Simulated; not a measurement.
Al15O23Cl at 3 levels of theory: results, times and hardware

The system is a supercell of composition Al15O23Cl with a charge of −1 per cell. A run at the HSE06 level (39 atoms, 1×1×1 shifted k mesh) finished in 34 s, on one NVIDIA H100 GPU and 2 threads of an AMD EPYC 7R13 (Zen 3), building on an earlier run. Every run below took under a minute.

Cell: 39 atoms, edges of 5.181, 10.361 and 10.361 Å, angles of 55.3°, 8.98 Å³ per atom. Single points with forces, computed with an electronic-structure code. Settings: a 1×1×1 shifted k mesh; spin-polarised; total moment held. Each run used one NVIDIA H100 GPU and 2 threads of an AMD EPYC 7R13 (Zen 3).

Method  Basis                         Gap (eV)  Largest force (eV/Å)  Net moment (μB)  Wall time  Notes
PBE     PAW (an earlier set), 550 eV  0.18      0.014                 1.00             7.2 s
r²SCAN  PAW (an earlier set), 500 eV  0.20      0.226                 1.00             7.6 s
HSE06   PAW (an earlier set), 420 eV  0.67      0.930                 1.00             34 s       started from an earlier run; also populations, field gradients and analysis of states

No ratio to PBE is drawn for r²SCAN or HSE06, since the runs differ in settings. At one k point in this cell, the results of HSE06 may be off.

Times are wall-clock times, each measured once on a host shared with other jobs, which makes it rough. Other jobs may have used the GPU too. The times of the program are those of a development build of December 2026. With spin, its times can include a search for a lower state. Gaps lie between the cell's highest filled and lowest empty level on the k mesh. The 1×1×1 mesh is coarse, and a denser one would cost more. Results belong to these settings; their convergence is not shown here.
